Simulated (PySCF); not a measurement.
# The cost of calculations on C5H10OS

C5H10OS (SMILES O=S1CCCCC1) has 17 atoms, and is taken here as neutral and with spin multiplicity 1. A run at the B3LYP/def2-TZVP level (283 basis functions) finished in 16 s in PySCF, on 1 thread of an Intel Xeon 6975P-C (Granite Rapids).

Neighbour distances: S–O 1.50 Å, C–S 1.84 to 1.85 Å, C–C 1.51 to 1.53 Å, C–H 1.10 Å. Single points, run with PySCF 2.14.0 (with in-house routines). Settings: def2-TZVP (283 functions); density fitting. Hardware for each run: 1 thread of an Intel Xeon 6975P-C (Granite Rapids).
- TPSS: 46 s; energy −670.12688 hartree, HOMO–LUMO gap 5.17 eV, dipole 4.06 D
- r²SCAN: 46 s; energy −669.87781 hartree, HOMO–LUMO gap 5.49 eV, dipole 4.15 D
- B3LYP: 16 s; energy −670.07797 hartree, HOMO–LUMO gap 6.63 eV, dipole 4.24 D
- HSE06: 40 s; energy −669.64179 hartree, HOMO–LUMO gap 6.36 eV, dipole 4.26 D
- PBE0: 17 s; energy −669.60209 hartree, HOMO–LUMO gap 7.14 eV, dipole 4.25 D

With matching settings and hardware, PBE0 took about 0.36 times as long as TPSS. A ratio under one can come from fewer iterations or a quieter host.

Each time is the wall time of a single run on a shared host, where other jobs can slow it. The results hold for the settings shown, and need not be converged.
